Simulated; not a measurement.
# The cost of calculations on AlAsH3

AlAsH3 has 5 atoms, and is taken here as neutral and with spin multiplicity 4, which need not be its ground state. A run at the CCSDT(Q)/cc-pVTZ level (119 basis functions) took 95 s, on one NVIDIA H100 GPU and 2 threads of an AMD EPYC 7R13 (Zen 3). Every run below took under five minutes.

Neighbour distances: Al–As 2.44 Å, As–H 1.53 Å, Al–H 1.59 Å. Single points, computed with an electronic-structure code. Settings: unrestricted.

| Method | Basis | Energy (hartree) | Correlation energy (hartree) | Dipole (D) | Wall time | Hardware | Notes |
| --- | --- | --- | --- | --- | --- | --- | --- |
| PBE | cc-pVTZ (119 functions) | −2479.50162 | – | – | 11 s | 1 × NVIDIA H100 + 2 threads, AMD EPYC 7R13 (Zen 3) |  |
| r²SCAN | cc-pVTZ (119 functions) | −2479.94535 | – | 4.34 | 7.0 s | 1 × NVIDIA H100 + 2 threads, AMD EPYC 7R13 (Zen 3) | also forces |
| HF | cc-pVTZ (119 functions) | −2477.76905 | – | – | 6.0 s | 1 thread, AMD EPYC 7R13 (Zen 3) |  |
| B3LYP | cc-pVTZ (119 functions) | −2480.04496 | – | – | 5.5 s | 1 × NVIDIA H100 + 2 threads, AMD EPYC 7R13 (Zen 3) |  |
| r²SCANh | cc-pVTZ (119 functions) | −2479.93772 | – | – | 6.5 s | 1 × NVIDIA H100 + 2 threads, AMD EPYC 7R13 (Zen 3) |  |
| ωB97M-V | cc-pVTZ (119 functions) | −2479.81787 | – | 4.71 | 14 s | 1 × NVIDIA H100 + 2 threads, AMD EPYC 7R13 (Zen 3) | also forces |
| B2PLYP | cc-pVTZ (119 functions) | −2479.43832 | – | – | 6.0 s | 1 × NVIDIA H100 + 2 threads, AMD EPYC 7R13 (Zen 3) | 19 frozen orbitals |
| RPA@PBE | cc-pVTZ (119 functions) | −2478.14215 | −0.41465 | – | 16 s | 1 × NVIDIA H100 + 2 threads, AMD EPYC 7R13 (Zen 3) | 19 frozen orbitals |
| CCSD(T) | cc-pVDZ (60 functions) | −2477.87297 | −0.19038 | – | 55 s | 1 thread, Intel Xeon at 2.5 GHz | 19 frozen orbitals; also forces |
| CCSDT(Q) | cc-pVTZ (119 functions) | −2478.00081 | −0.23173 | – | 95 s | 1 × NVIDIA H100 + 2 threads, AMD EPYC 7R13 (Zen 3) | 19 frozen orbitals |

No ratio to PBE/cc-pVTZ is drawn for the higher levels, because of different hardware or settings or searches for a lower state.

The CCSDT(Q)/cc-pVTZ run was launched with `dft run in.yaml --threads 2 --pin off --events-out ev --progress --plain --max-ram 24576MiB --backend cuda --devices 0, --max-vram 18GiB`.

Each time is the wall time of a single run on a shared host, where other jobs can slow it. Other jobs may have used the GPU too. The times of the program are those of a development build of December 2026. Unless noted, its times include a search for a lower state from other starts. The results hold for the settings shown, and need not be converged.
